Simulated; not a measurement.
# How long does CCSD(T) take for C4H7ClO2S?

C4H7ClO2S (SMILES C=CCCS(=O)(=O)Cl) has 15 atoms, and is taken here as neutral and with spin multiplicity 1. A run at the CCSD(T)/def2-SVP level (155 basis functions) finished in 44 s, on 4 threads of an Arm Neoverse V2.

Neighbour distances include: S–Cl 2.14 Å, S–O 1.45 to 1.46 Å, C–S 1.80 Å, C–C 1.34 to 1.52 Å. Single points, run with an electronic-structure code. Each run used 4 threads of an Arm Neoverse V2.
- MP2 (def2-TZVPP, 368 functions; 16 frozen orbitals): 11 s; energy −1163.91510 hartree, correlation energy −1.53110 hartree
- CCSD(T) (def2-SVP, 155 functions; 16 frozen orbitals): 44 s; energy −1162.97877 hartree, correlation energy −1.30914 hartree

No cost ratio is given, since the runs differ in settings.

Another geometry was used too. Neighbour distances include: S–Cl 2.04 Å, S–O 1.43 Å, C–S 1.81 Å, C–C 1.32 to 1.52 Å. Single point, run with an electronic-structure code. Settings: def2-SVP (155 functions); no search from other starts. r²SCAN-D4 took 2.3 s on 4 threads of an Arm Neoverse V2. Result: energy −1164.67026 hartree.

The CCSD(T)/def2-SVP run was launched with `dft run input.yaml --threads 4 --pin off --max-ram 7830MiB --events-out events.jsonl --progress --plain --runs-dir runs`.

Times are wall-clock times, each measured once on a host shared with other jobs, which makes it rough. The times of the program are those of a development build of December 2026. Unless noted, its times include a search for a lower state from other starts. Results belong to these settings; their convergence is not shown here.
